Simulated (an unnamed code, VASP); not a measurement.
What PBE and G₀W₀@PBE cost for MgF2

The system is a crystal of composition MgF2. A run at the G₀W₀@PBE level (3 atoms, 4×4×4 k mesh) took 19 s in the unnamed code, on 2 threads of an Arm Neoverse V1.

Cell: 3 atoms, space group Fm-3m, edges of 3.481 Å, angles of 60°, 9.94 Å³ per atom. Single points, computed with the unnamed code. Settings: no spin polarisation.

Method      Basis        k mesh    Gap (eV)  Pressure (GPa)  Wall time  Hardware                                            Notes
PBE         PAW, 420 eV  10×10×10  6.50      5.3             1.1 s      2 threads, Arm Neoverse V1                          also forces, stress and bands on a path
r²SCAN      PAW, 500 eV  10×10×10  7.34      0.0             2.3 s      2 threads, Arm Neoverse V1                          also forces, stress and bands on a path
HSE06       PAW, 420 eV  4×4×4     8.71      0.9             3.6 s      4 threads, Arm Neoverse N1                          also forces and stress
PBE0        PAW, 420 eV  6×6×6     9.47      0.8             23 s       2 threads, Arm Neoverse V1                          also forces, stress and bands on a path
PBE0        PAW, 420 eV  6×6×6     9.47      0.8             16 s       1 × NVIDIA H100 + 2 threads, AMD EPYC 7R13 (Zen 3)  also forces, stress and bands on a path
G₀W₀@HSE06  PAW, 420 eV  4×4×4     11.23     –               21 s       2 threads, Arm Neoverse V1                          112 empty bands; screening to 140 eV; contour deformation
G₀W₀@LDA    PAW, 420 eV  4×4×4     10.24     –               6.4 s      2 threads, Arm Neoverse V1                          112 empty bands; screening to 140 eV; contour deformation
G₀W₀@PBE    PAW, 420 eV  4×4×4     10.43     –               19 s       2 threads, Arm Neoverse V1                          206 empty bands; screening to 210 eV; contour deformation

No ratio to PBE is drawn for the higher levels, since the runs differ in hardware or settings. The 11.23 eV of G₀W₀@HSE06 is a quasiparticle gap; its starting point has 8.70 eV.

The cell is the same as above. Single points, computed with VASP 6.6.1. Settings: no spin polarisation.

Method    Basis                      k mesh  Gap (eV)  Pressure (GPa)  Hardware                                          Notes
PBE       PAW (F, Mg), 600 eV        4×4×4   6.46      4.1             1 MPI rank, AMD EPYC 9R45 (Zen 5)
r²SCAN    PAW (F, Mg), 660 eV        4×4×4   7.30      −1.7            1 MPI rank, AMD EPYC 9R45 (Zen 5)
PBE0      PAW (F, Mg), 520 eV        6×6×6   9.40      0.2             1 MPI rank, Intel Xeon Platinum 8375C (Ice Lake)
G₀W₀@PBE  PAW (F_GW, Mg_GW), 500 eV  4×4×4   10.34     –               1 MPI rank, Intel Xeon 6975P-C (Granite Rapids)   120 bands; screening to 140 eV; PRECFOCK = Fast

The 10.34 eV of G₀W₀@PBE is a quasiparticle gap; its starting point has 6.46 eV.

The starting cell is the same as above. Relaxation of cell and atoms, run with the unnamed code. Settings: plane waves to 420 eV with PAW; a 6×6×6 k mesh; no spin polarisation. HSE06 took 45 s on 2 threads of an Arm Neoverse V1. Result: relaxed volume 10.01 Å³/atom, gap 8.65 eV.

Starting cell: 3 atoms, space group Fm-3m, edges of 3.535 Å, angles of 60°, 10.41 Å³ per atom. Relaxations of cell and atoms, computed with the unnamed code. Settings: an 8×8×8 k mesh; no spin polarisation. Hardware for each run: 2 threads of an Arm Neoverse V1.

Method  Basis        Relaxed volume (Å³/atom)  Gap (eV)  Wall time  Notes
PBEsol  PAW, 420 eV  10.03                     6.25      3.5 s      also fields on a grid
r²SCAN  PAW, 500 eV  9.94                      7.34      7.6 s

No ratio is drawn from the two times, since the runs differ in settings.

The G₀W₀@PBE (unnamed code) run was launched with:
    dft run input.yaml --threads 2 --pin off --max-ram 3686MiB --backend cpu --events-out ev --progress --plain --runs-dir out

Each time is the wall time of a single run on a host shared with other jobs, which makes it rough. Other jobs may have used the GPU too. The times of the unnamed code are those of a development build of December 2026. Gaps are read on the k mesh, which can miss the band edges. Results belong to these settings; their convergence is not shown here.
